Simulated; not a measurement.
# The cost of calculations on La15O23F

The system is a supercell of composition La15O23F with a charge of −1 per cell. A run at the HSE06 level (39 atoms, 1×1×1 shifted k mesh) finished in 8.5 min, on 8 threads of an Intel Xeon Platinum 8375C (Ice Lake), building on an earlier run. Every run below took under ten minutes.

Cell: 39 atoms, edges of 7.881, 7.881 and 12.376 Å, angles of 90°, 90° and 120°, 17.07 Å³ per atom. Single points with forces, computed with an electronic-structure code. Settings: a 1×1×1 shifted k mesh; spin-polarised; total moment held. Each run used 8 threads of an Intel Xeon Platinum 8375C (Ice Lake).
- PBE (plane waves to 550 eV with PAW (an earlier set)): 29 s; gap 0.15 eV, largest force 0.030 eV/Å, net moment 1.00 μB
- r²SCAN (plane waves to 500 eV with PAW (an earlier set)): 44 s; gap 0.21 eV, largest force 0.076 eV/Å, net moment 1.00 μB
- HSE06 (plane waves to 420 eV with PAW (an earlier set); started from an earlier run; also populations, field gradients and analysis of states): 8.5 min; gap 0.63 eV, largest force 0.565 eV/Å, net moment 1.00 μB

No ratio to PBE is drawn for r²SCAN or HSE06, since the runs differ in settings. At one k point in this cell, the results of HSE06 may be off.

The HSE06 run was launched with `dft run input.yaml --threads 8 --pin off --max-ram 19783MiB --backend cpu --events-out ev --progress --plain --runs-dir out`.

Times are wall-clock times, each measured once on a host shared with other jobs, which makes it rough. The program was a development build of December 2026, and later builds may differ in speed. With spin, its times can include a search for a lower state. Gaps lie between the cell's highest filled and lowest empty level on the k mesh. The 1×1×1 mesh is coarse, and a denser one would cost more. The results hold for the settings shown, and need not be converged.
